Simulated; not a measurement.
# Timings for C7H9N: ωB97X and B3LYP

C7H9N (SMILES Cc1cccc(C)n1) has 17 atoms, and is taken here as neutral and with spin multiplicity 3, which need not be its ground state. A run at the B3LYP-D4/def2-TZVP level (302 basis functions) needed 69 s, on 4 threads of an Arm Neoverse V1. Every run below took under five minutes.

Neighbour distances: C–N 1.33 Å, C–C 1.38 to 1.50 Å, C–H 1.08 to 1.09 Å. Single point with forces, computed with an electronic-structure code. Settings: 6-31G* (130 functions); unrestricted. ωB97X took 88 s on 2 threads of an AMD EPYC 7R13 (Zen 3). Result: energy −326.67715 hartree, dipole 1.80 D.

Another geometry was used too. Neighbour distances: C–N 1.34 Å, C–C 1.39 to 1.50 Å, C–H 1.08 to 1.09 Å. Single point with forces, run with an electronic-structure code. Settings: def2-TZVP (302 functions); unrestricted. B3LYP-D4 took 69 s on 4 threads of an Arm Neoverse V1. Result: energy −326.91802 hartree, dipole 0.16 D.

The B3LYP-D4/def2-TZVP run was launched with `dft run input.yaml --threads 4 --pin off --max-ram 11264MiB --backend cpu --events-out ev --progress --plain --runs-dir out`.

Each time is the wall time of a single run on a host shared with other jobs, which makes it rough. The program was a development build of December 2026, and later builds may differ in speed. Unless noted, its times include a search for a lower state from other starts. Results belong to these settings; their convergence is not shown here.
